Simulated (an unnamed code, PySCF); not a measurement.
# Timings for C4H9NOSi2: r²SCAN, CCSD(T) and more

C4H9NOSi2 (SMILES C=CC[SiH](C#N)O[SiH3]) has 17 atoms, and is taken here as neutral and with spin multiplicity 1. A run at the CCSD(T)/def2-SVP level (165 basis functions) finished in 58 s in the unnamed code, on 4 threads of an Arm Neoverse V1.

Neighbour distances include: Si–O 1.64 to 1.67 Å, Si–C 1.87 Å, C–N 1.16 Å, C–C 1.34 to 1.49 Å. Single points, computed with the unnamed code. Each one ran with 4 threads of an Arm Neoverse V1.
- MP2 (def2-TZVPP, 396 functions; 16 frozen orbitals): 17 s; energy −865.42201 hartree, correlation energy −1.30594 hartree
- CCSD(T) (def2-SVP, 165 functions; 16 frozen orbitals): 58 s; energy −864.73604 hartree, correlation energy −1.16832 hartree

No cost ratio is given, since the runs differ in settings.

Another geometry was used too. Neighbour distances include: Si–O 1.61 to 1.63 Å, Si–C 1.87 to 1.91 Å, C–N 1.15 Å, C–C 1.32 to 1.49 Å. NMR calculation with field gradients, computed with PySCF 2.14.0 (with in-house routines). Settings: pcSseg-1 (195 functions); density fitting; PBE0. Result: mean C shielding 82.2 ppm, mean H shielding 27.06 ppm, HOMO–LUMO gap 6.79 eV.

Neighbour distances include: Si–O 1.61 to 1.63 Å, Si–C 1.87 to 1.91 Å, C–N 1.15 Å, C–C 1.32 to 1.49 Å. Single point, run with the unnamed code. Settings: def2-SVP (165 functions); no search from other starts. r²SCAN-D4 took 2.6 s on 4 threads of an Arm Neoverse V1. Result: energy −866.23150 hartree.

The CCSD(T)/def2-SVP run was launched with `dft run input.yaml --threads 4 --pin off --max-ram 7830MiB --events-out events.jsonl --progress --plain --runs-dir runs`.

Times are wall-clock times, each measured once on a shared host, where other jobs can slow it. The unnamed code was a development build of December 2026, and later builds may differ in speed. Unless noted, its times include a search for a lower state from other starts. The results hold for the settings shown, and need not be converged.
